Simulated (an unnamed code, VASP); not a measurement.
# What r²SCAN cost for Lu3In

The system is a crystal of composition Lu3In. A run at the r²SCAN level (4 atoms, 5×5×5 k mesh) took 3.2 min in VASP, with 1 MPI rank on an Intel Xeon Platinum 8488C (Sapphire Rapids).

Cell: 4 atoms, space group Pm-3m, edges of 4.720 Å, angles of 90°, 26.29 Å³ per atom. Single point, run with VASP 6.6.1. Settings: plane waves to 660 eV with PAW (In_d, Lu); a 5×5×5 k mesh; no spin polarisation. r²SCAN took 3.2 min with 1 MPI rank on an Intel Xeon Platinum 8488C (Sapphire Rapids). Result: no gap, pressure 0.3 GPa.

The time of r²SCAN includes a first step with PBE, which took 46 s. A busy host probably lengthened the run of r²SCAN.

Another cell: 4 atoms, space group Pm-3m, edges of 4.717 Å, angles of 90°, 26.24 Å³ per atom. Single point with forces, stress, Bader charges and fields on a grid, run with the unnamed code. Settings: plane waves to 420 eV with PAW; an 8×8×8 k mesh; no spin polarisation; LDA. Result: no gap, pressure −4.9 GPa.

Each step of the r²SCAN run was launched with `mpirun -np 1 vasp_std > vasp.out`.

Times are wall-clock times, each measured once on a shared host, where other jobs can slow it. The unnamed code was a development build of December 2026. The results hold for the settings shown, and need not be converged.
